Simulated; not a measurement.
# SnH2OCl: results and run times by method

SnH2OCl (SMILES [OH2+][Sn][Cl]) has 5 atoms, and is taken here with a charge of +1 and with spin multiplicity 1. A run at the CCSD(T)/def2-TZVPP level (151 basis functions) finished in 47 s, on 1 thread of an Intel Xeon Platinum 8259CL (Cascade Lake). Every run below took under a minute.

Neighbour distances: Sn–Cl 2.34 Å, Sn–O 2.28 Å, O–H 0.97 to 0.98 Å. Single points, run with an electronic-structure code. Settings: core potential. Each run used 1 thread of an Intel Xeon Platinum 8259CL (Cascade Lake).

| Method | Basis | Energy (hartree) | Correlation energy (hartree) | HOMO–LUMO gap (eV) | Wall time | Notes |
| --- | --- | --- | --- | --- | --- | --- |
| PBE0 | def2-TZVPD (160 functions) | −750.57237 | – | 5.77 | 6.3 s | also forces |
| CCSD(T) | def2-TZVPP (151 functions) | −749.53944 | −0.76545 | – | 47 s | 10 frozen orbitals |

No ratio is drawn from the two times, since the runs differ in settings.

Another geometry was used too. Neighbour distances: Sn–Cl 2.30 Å, Sn–O 2.48 Å, O–H 0.97 Å. Single point, run with an electronic-structure code. Settings: def2-SVP (68 functions); no search from other starts; core potential. r²SCAN-D4 took 1.6 s on 1 thread of an Intel Xeon Platinum 8259CL (Cascade Lake). Result: energy −750.54607 hartree, HOMO–LUMO gap 4.29 eV.

The CCSD(T)/def2-TZVPP run was launched with `dft run input.yaml --threads 1 --pin off --max-ram 2610MiB --events-out events.jsonl --progress --plain --runs-dir runs`.

Times are wall-clock times, each measured once on a shared host, where other jobs can slow it. The times of the program are those of a development build of December 2026. Unless noted, its times include a search for a lower state from other starts. Results belong to these settings; their convergence is not shown here.
